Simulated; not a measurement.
# NaSi32C32: results and run times by method

The system is a supercell of composition NaSi32C32 with a charge of +1 per cell. A run at the HSE06 level (65 atoms, 1×1×1 shifted k mesh) needed 8.2 s, on one NVIDIA GB200 GPU and 8 threads of an Arm Neoverse V2. Every run below took under ten seconds.

Cell: 65 atoms, edges of 8.714 Å, angles of 90°, 10.18 Å³ per atom. Single point with forces, populations and analysis of states, computed with an electronic-structure code. Settings: plane waves to 420 eV with PAW; a 1×1×1 shifted k mesh; no spin polarisation; symmetry off. HSE06 took 8.2 s on one NVIDIA GB200 GPU and 8 threads of an Arm Neoverse V2. Result: largest force 0.068 eV/Å.

At one k point in this cell, the results of HSE06 may be off.

Starting cell: 65 atoms, edges of 8.714 Å, angles of 90°, 10.18 Å³ per atom. Its atoms' positions may differ from those above. Relaxation of the atoms, computed with an electronic-structure code. Further output: populations. Settings: plane waves to 420 eV with PAW; a 1×1×1 shifted k mesh; no spin polarisation; symmetry off. PBEsol took 4.4 s on one NVIDIA GB200 GPU and 8 threads of an Arm Neoverse V2. Result: gap 2.33 eV.

The HSE06 run was launched with `dft run in.yaml --threads 8 --pin off --max-ram 118750MiB --runs-dir r --events-out ev --progress --plain --backend cuda --devices 0, --max-vram 170GiB`.

Each time is the wall time of a single run on a host shared with other jobs, which makes it rough. Other jobs may have used the GPU too. The program was a development build of December 2026, and later builds may differ in speed. Gaps lie between the cell's highest filled and lowest empty level on the k mesh. The 1×1×1 mesh is coarse, and a denser one would cost more. Results belong to these settings; their convergence is not shown here.
